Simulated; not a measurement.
C2H9B3 at 2 levels of theory: results, times and hardware

C2H9B3 (SMILES BBCBC) has 14 atoms, and is taken here as neutral and with spin multiplicity 1. A run at the r²SCAN-D4/def2-SVP level (115 basis functions) needed 2.3 s, on 2 threads of an Arm Neoverse V1.

Neighbour distances: B–C 1.57 to 1.59 Å, B–B 1.62 Å, C–H 1.09 Å, B–H 1.17 to 1.18 Å. Single points, computed with an electronic-structure code. Each one ran with 2 threads of an Arm Neoverse V1.

Method     Basis                     Energy (hartree)  Wall time  Notes
r²SCAN-D4  def2-SVP (115 functions)  −155.89132        2.3 s      no search from other starts
HF         STO-3G (34 functions)     −153.14536        0.16 s

No ratio is drawn from the two times, since the runs differ in settings.

The r²SCAN-D4/def2-SVP run was launched with:
    dft run input.yaml --threads 2 --pin off --max-ram 4350MiB --events-out events.jsonl --progress --plain --runs-dir runs

Times are wall-clock times, each measured once on a shared host, where other jobs can slow it. The program was a development build of December 2026, and later builds may differ in speed. Unless noted, its times include a search for a lower state from other starts. Results belong to these settings; their convergence is not shown here.
